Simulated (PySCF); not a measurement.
# The cost of calculations on C6H3F3O

C6H3F3O (SMILES C=C(C#CC(F)(F)F)C=O) has 13 atoms, and is taken here as neutral and with spin multiplicity 1. An NMR calculation at the PBE0/def2-SVPD level (236 basis functions) took 32 s in PySCF, on 1 thread of an Arm Neoverse V1.

Neighbour distances: C–F 1.34 Å, C–O 1.20 Å, C–C 1.20 to 1.49 Å, C–H 1.08 to 1.10 Å. NMR calculations, run with PySCF 2.14.0 (with in-house routines). Settings: density fitting. Each run used 1 thread of an Arm Neoverse V1.
- PBE (aug-cc-pVDZ, 257 functions; also field gradients and a triplet excitation): 68 s; mean C shielding 71.4 ppm, mean H shielding 23.62 ppm, HOMO–LUMO gap 2.73 eV
- PBE0 (def2-SVPD, 236 functions): 32 s; mean C shielding 72.5 ppm, mean H shielding 23.81 ppm, HOMO–LUMO gap 5.30 eV

No ratio is drawn from the two times, since the runs differ in settings.

Each time is the wall time of a single run on a shared host, where other jobs can slow it. The results hold for the settings shown, and need not be converged.
